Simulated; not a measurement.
Timings for La3GaN4: PBE, HSE06 and more

The system is a crystal of composition La3GaN4. A run at the HSE06 level (8 atoms, 4×4×4 k mesh) needed 2.0 min, on one NVIDIA H100 GPU and 2 threads of an AMD EPYC 7R13 (Zen 3). Every run below took under five minutes.

Cell: 8 atoms, space group Cm, edges of 6.739, 6.739 and 6.546 Å, angles of 113.9°, 113.9° and 33.5°, 18.58 Å³ per atom. Single points with forces, stress and bands on a path, computed with an electronic-structure code. Settings: no spin polarisation.

Method  Basis        k mesh  Gap (eV)  Pressure (GPa)  Largest force (eV/Å)  Wall time  Hardware                                            Notes
PBE     PAW, 420 eV  8×8×4   0.48      1.3             0.287                 33 s       2 threads, AMD EPYC 7R13 (Zen 3)
r²SCAN  PAW, 500 eV  8×8×4   0.72      0.0             0.003                 52 s       2 threads, AMD EPYC 7R13 (Zen 3)
HSE06   PAW, 420 eV  4×4×4   1.36      −0.8            0.180                 2.0 min    1 × NVIDIA H100 + 2 threads, AMD EPYC 7R13 (Zen 3)  also fields on a grid
PBE0    PAW, 420 eV  4×4×4   2.03      −0.8            0.183                 2.1 min    1 × NVIDIA H100 + 2 threads, AMD EPYC 7R13 (Zen 3)

No ratio to PBE is drawn for r²SCAN, HSE06 or PBE0, since the runs differ in hardware or settings.

Starting cell: 8 atoms, space group Cm, edges of 6.811, 6.811 and 6.670 Å, angles of 115.8°, 115.8° and 33.7°, 19.12 Å³ per atom. Relaxation of cell and atoms, computed with an electronic-structure code. Settings: plane waves to 500 eV with PAW; a 6×6×4 k mesh; no spin polarisation. r²SCAN took 3.5 min on 2 threads of an AMD EPYC 7R13 (Zen 3). Result: relaxed volume 18.58 Å³/atom, gap 0.74 eV.

The r²SCAN (relaxation) run was launched with:
    dft run input.yaml --threads 2 --pin off --max-ram 29491MiB --backend cpu --events-out ev --progress --plain --runs-dir out

Each time is the wall time of a single run on a shared host, where other jobs can slow it. Other jobs may have used the GPU too. The program was a development build of December 2026, and later builds may differ in speed. Gaps are read on the k mesh, which can miss the band edges. Results belong to these settings; their convergence is not shown here.
